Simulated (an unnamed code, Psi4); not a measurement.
# The cost of calculations on CH5Sn

CH5Sn has 7 atoms, and is taken here as neutral and with spin multiplicity 2.

Neighbour distances: Sn–C 2.16 Å, Sn–H 1.72 Å, C–H 1.10 Å. Single points, run with the unnamed code. Settings: def2-TZVP (111 functions); unrestricted; core potential. Each one ran with 1 thread of an Arm Neoverse N1.

| Method | Energy (hartree) | Wall time |
| --- | --- | --- |
| PBE | −255.30671 | 5.1 s |
| HF | −254.10198 | 2.4 s |

No ratio is drawn from the two times, because of searches for a lower state.

Another geometry was used too. Neighbour distances: Sn–C 2.14 Å, Sn–H 1.71 Å, C–H 1.09 Å. Single point, run with Psi4 1.11. Settings: def2-TZVP (111 functions); unrestricted; density fitting; core potential; B3LYP-D3(BJ). Result: energy −255.46459 hartree, dipole 0.86 D.

The B3LYP-D3(BJ) run was launched with `psi4 job.inp job.out -n 1`.

Times are wall-clock times, each measured once on a shared host, where other jobs can slow it. The times of the unnamed code are those of a development build of December 2026. Unless noted, its times include a search for a lower state from other starts. The results hold for the settings shown, and need not be converged.
